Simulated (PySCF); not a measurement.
# C4H12BN3: results and run times by method

C4H12BN3 (SMILES NB(N)N1CCCC1) has 20 atoms, and is taken here as neutral and with spin multiplicity 1. An NMR calculation at the PBE0/pcSseg-1 level (196 basis functions) needed 75 s in PySCF, on 1 thread of an Intel Xeon at 2.5 GHz. Every run below took under five minutes.

Neighbour distances include: C–N 1.45 Å, B–N 1.43 Å, C–C 1.53 Å, N–H 1.01 Å. TDDFT calculation with polarisability, run with PySCF 2.14.0 (with in-house routines). Settings: def2-SVPD (256 functions); density fitting; continuum solvent, acetone. CAM-B3LYP (6 singlets) took 1.8 min on 1 thread of an Intel Xeon at 2.5 GHz. Result: lowest singlet excitation 5.37 eV, HOMO–LUMO gap 8.13 eV.

The geometry is the same as above. NMR calculation, computed with PySCF 2.14.0 (with in-house routines). Settings: pcSseg-1 (196 functions); density fitting; continuum solvent, cyclohexane. PBE0 took 75 s on 1 thread of an Intel Xeon at 2.5 GHz. Result: mean C shielding 145.6 ppm, mean H shielding 29.27 ppm, HOMO–LUMO gap 7.12 eV.

Each time is the wall time of a single run on a shared host, where other jobs can slow it. Results belong to these settings; their convergence is not shown here.
